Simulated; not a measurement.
# What PBE and PBE0 cost for WH2OF4

WH2OF4 has 8 atoms, and is taken here as neutral and with spin multiplicity 1. A geometry optimisation at the PBE0-D4/def2-SVP level (112 basis functions) took 3.1 min, on 2 threads of an Intel Xeon Platinum 8259CL (Cascade Lake). Every run below took under five minutes.

Neighbour distances at the start: W–F 1.85 Å, W–O 1.94 Å, W–H 1.72 Å, O–H 1.01 Å. Geometry optimisations, run with an electronic-structure code. Settings: def2-SVP (112 functions); core potential.

| Method | Energy (hartree) | Dipole (D) | Wall time | Hardware |
| --- | --- | --- | --- | --- |
| PBE | −542.32213 | 2.93 | 53 s | 2 threads, Intel Xeon Platinum 8488C (Sapphire Rapids) |
| PBE0-D4 | −542.23548 | 3.08 | 3.1 min | 2 threads, Intel Xeon Platinum 8259CL (Cascade Lake) |

No ratio is drawn from the two times, since the runs differ in hardware.

Neighbour distances at the start: W–F 1.85 Å, W–O 1.94 Å, W–H 1.72 Å, O–H 1.01 Å. Geometry optimisation, computed with an electronic-structure code. Settings: def2-SVP (112 functions); core potential. r²SCAN-D4 took 94 s on 2 threads of an Arm Neoverse V1. Result: energy −542.56213 hartree, dipole 2.92 D.

The PBE0-D4 run was launched with `dft run input.yaml --threads 2 --pin off --max-ram 3072MiB --backend cpu --events-out ev --progress --plain --runs-dir out`.

Each time is the wall time of a single run on a host shared with other jobs, which makes it rough. The program was a development build of December 2026, and later builds may differ in speed. Unless noted, its times include a search for a lower state from other starts. Results belong to these settings; their convergence is not shown here.
